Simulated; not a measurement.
# How long does RPA@PBE take for Cs8?

Cs8 has 8 atoms, and is taken here with a charge of −1 and with spin multiplicity 2. A run at the RPA@PBE/def2-TZVPD level (256 basis functions) needed 87 s, on 4 threads of an Intel Xeon at 2.5 GHz, building on an earlier run. Every run below took under five minutes.

Neighbour distances: Cs–Cs 5.06 to 5.69 Å. Single points, run with an electronic-structure code. Settings: def2-TZVPD (256 functions); unrestricted; no search from other starts; core potential; started from an earlier run. Each one ran with 4 threads of an Intel Xeon at 2.5 GHz.
- LDA: 21 s; energy −160.74997 hartree
- revPBE: 2.1 min; energy −161.52143 hartree
- PBE0: 4.2 min; energy −161.26405 hartree
- B2PLYP (no frozen orbitals): 3.0 min; energy −160.60778 hartree
- MP2 (no frozen orbitals): 3.0 min; energy −159.77112 hartree, correlation energy −0.89979 hartree
- RPA@PBE (no frozen orbitals): 87 s; energy −160.31610 hartree, correlation energy −1.50144 hartree

No ratio to LDA is drawn for the higher levels, because of a start from an earlier run. The highest filled level lies above zero in at least one run, where the extra charge is then held only by the finite basis. ⟨S²⟩ of the unrestricted determinant reaches 3.41, against 0.75 for a pure spin state.

The RPA@PBE run was launched with `dft run in.yaml --threads 4 --pin off --events-out ev --progress --plain --max-ram 4787MiB`.

Times are wall-clock times, each measured once on a host shared with other jobs, which makes it rough. The times of the program are those of a development build of December 2026. Results belong to these settings; their convergence is not shown here.
